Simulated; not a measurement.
# GeSi2HF2 at 3 levels of theory: results, times and hardware

GeSi2HF2 (SMILES F[Si]1(F)[SiH]=[Ge]1) has 6 atoms, and is taken here as neutral and with spin multiplicity 2. A run at the CCSD(T)/def2-SVP level (101 basis functions) finished in 21 s, on 2 threads of an Intel Xeon 6975P-C (Granite Rapids).

Neighbour distances: Ge–Si 2.24 to 2.37 Å, Si–Si 2.29 Å, Si–F 1.62 Å, Si–H 1.50 Å. Single points, computed with an electronic-structure code. Settings: unrestricted. Each one ran with 2 threads of an Intel Xeon 6975P-C (Granite Rapids).

| Method | Basis | Energy (hartree) | Correlation energy (hartree) | Dipole (D) | Wall time | Notes |
| --- | --- | --- | --- | --- | --- | --- |
| PBE0 | def2-TZVPD (229 functions) | −2855.76355 | – | 2.40 | 13 s | also forces |
| MP2 | def2-TZVPP (208 functions) | −2853.80137 | −0.94622 | – | 32 s | 21 frozen orbitals |
| CCSD(T) | def2-SVP (101 functions) | −2852.91670 | −0.80087 | – | 21 s | 21 frozen orbitals |

No ratio to PBE0/def2-TZVPD is drawn for MP2/def2-TZVPP or CCSD(T)/def2-SVP, since the runs differ in settings. ⟨S²⟩ of the unrestricted determinant reaches 0.95, against 0.75 for a pure spin state.

The CCSD(T)/def2-SVP run was launched with `dft run input.yaml --threads 2 --pin off --max-ram 4350MiB --events-out events.jsonl --progress --plain --runs-dir runs`.

Times are wall-clock times, each measured once on a shared host, where other jobs can slow it. The times of the program are those of a development build of December 2026. Unless noted, its times include a search for a lower state from other starts. Results belong to these settings; their convergence is not shown here.
